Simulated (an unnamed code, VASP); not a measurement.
The cost of calculations on Ga

The system is a periodic cell of composition Ga. A relaxation of cell and atoms at the B3LYP level (2 atoms, 5×4×4 k mesh) needed 5.2 min in the unnamed code, on one NVIDIA H100 GPU and 2 threads of an AMD EPYC 7R13 (Zen 3).

Starting cell: 2 atoms, edges of 2.778, 3.282 and 4.210 Å, angles of 90°, 108.6° and 90°, 18.19 Å³ per atom. Relaxations of cell and atoms, run with the unnamed code. Settings: no spin polarisation.

Method  Basis        k mesh  Relaxed volume (Å³/atom)  Gap (eV)  Wall time  Hardware                                            Notes
PBE     PAW, 420 eV  10×8×7  19.21                     none      18 s       2 threads, Arm Neoverse V2                          also fields on a grid
r²SCAN  PAW, 500 eV  10×8×7  18.12                     none      36 s       2 threads, Arm Neoverse V2
HF      PAW, 420 eV  5×4×4   20.75                     none      4.7 min    2 threads, Arm Neoverse V1
B3LYP   PAW, 420 eV  5×4×4   20.29                     none      5.2 min    1 × NVIDIA H100 + 2 threads, AMD EPYC 7R13 (Zen 3)
HSE06   PAW, 420 eV  5×4×4   18.71                     none      6.2 min    1 × NVIDIA H100 + 2 threads, AMD EPYC 7R13 (Zen 3)  also fields on a grid
PBE0    PAW, 420 eV  5×4×4   18.62                     none      2.7 min    2 threads, Arm Neoverse V1

No ratio to PBE is drawn for the higher levels, since the runs differ in hardware or settings.

The cell is the same as at the start above. Single points with forces and stress, run with VASP 6.6.1. Settings: plane waves to 520 eV with PAW (Ga_d); no spin polarisation.

Method  k mesh  Gap (eV)  Pressure (GPa)  Largest force (eV/Å)  Hardware                                         Notes
PBE     10×8×7  none      3.2             0.087                 1 MPI rank, Intel Xeon 6975P-C (Granite Rapids)  also fields on a grid
r²SCAN  10×8×7  none      0.0             0.060                 1 MPI rank, Intel Xeon 6975P-C (Granite Rapids)  also fields on a grid
PBE0    6×4×4   none      −0.4            0.180                 1 MPI rank, virtual AMD Turin

Each step of the PBE0 (VASP) run was launched with:
    mpirun -np 1 vasp_std > vasp.out

Each time is the wall time of a single run on a host shared with other jobs, which makes it rough. Other jobs may have used the GPU too. The unnamed code was a development build of December 2026, and later builds may differ in speed. The 5×4×4 and 6×4×4 meshes are coarse, and a denser one would cost more. The results hold for the settings shown, and need not be converged.
